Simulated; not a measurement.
# How long does r²SCAN take for C6H6NPSi?

C6H6NPSi (SMILES N#Cc1cc([SiH3])ccp1) has 15 atoms, and is taken here as neutral and with spin multiplicity 1. A run at the r²SCAN-D4/def2-SVP level (164 basis functions) took 6.3 s, on 2 threads of an Intel Xeon Platinum 8259CL (Cascade Lake).

Neighbour distances include: C–P 1.73 to 1.75 Å, Si–C 1.89 Å, C–N 1.15 Å, C–C 1.38 to 1.41 Å. Single points, computed with an electronic-structure code. Hardware for each run: 2 threads of an Intel Xeon Platinum 8259CL (Cascade Lake).
- r²SCAN-D4 (def2-SVP, 164 functions; no search from other starts): 6.3 s; energy −917.18400 hartree, HOMO–LUMO gap 3.83 eV
- HF (STO-3G, 59 functions): 1.1 s; energy −904.14480 hartree

No cost ratio is given, since the runs differ in settings.

The r²SCAN-D4/def2-SVP run was launched with `dft run input.yaml --threads 2 --pin off --max-ram 5220MiB --events-out events.jsonl --progress --plain --runs-dir runs`.

Each time is the wall time of a single run on a host shared with other jobs, which makes it rough. The program was a development build of December 2026, and later builds may differ in speed. Unless noted, its times include a search for a lower state from other starts. Results belong to these settings; their convergence is not shown here.
